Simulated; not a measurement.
Timings for BSiN2H7O: PBE and ωB97

BSiN2H7O has 12 atoms, and is taken here with a charge of +1 and with spin multiplicity 2. A run at the ωB97/def2-mTZVP level (124 basis functions) took 3.4 s, on 4 threads of an Arm Neoverse V1. Every run below took under ten seconds.

Neighbour distances include: Si–O 1.63 Å, B–O 1.39 Å, B–N 1.41 to 1.42 Å, Si–H 1.48 to 1.49 Å. Single points, computed with an electronic-structure code. Settings: unrestricted. Each run used 4 threads of an Arm Neoverse V1.

Method  Basis                       Energy (hartree)  Wall time  Notes
PBE     STO-3G (36 functions)       −496.59223        8.0 s      also forces
ωB97    def2-mTZVP (124 functions)  −503.12612        3.4 s      no search from other starts; density fitting

No ratio is drawn from the two times, since the runs differ in settings.

The ωB97/def2-mTZVP run was launched with:
    dft run in.yaml --threads 4 --pin off --events-out ev --progress --plain --max-ram 10444MiB

Each time is the wall time of a single run on a host shared with other jobs, which makes it rough. The program was a development build of December 2026, and later builds may differ in speed. Unless noted, its times include a search for a lower state from other starts. Results belong to these settings; their convergence is not shown here.
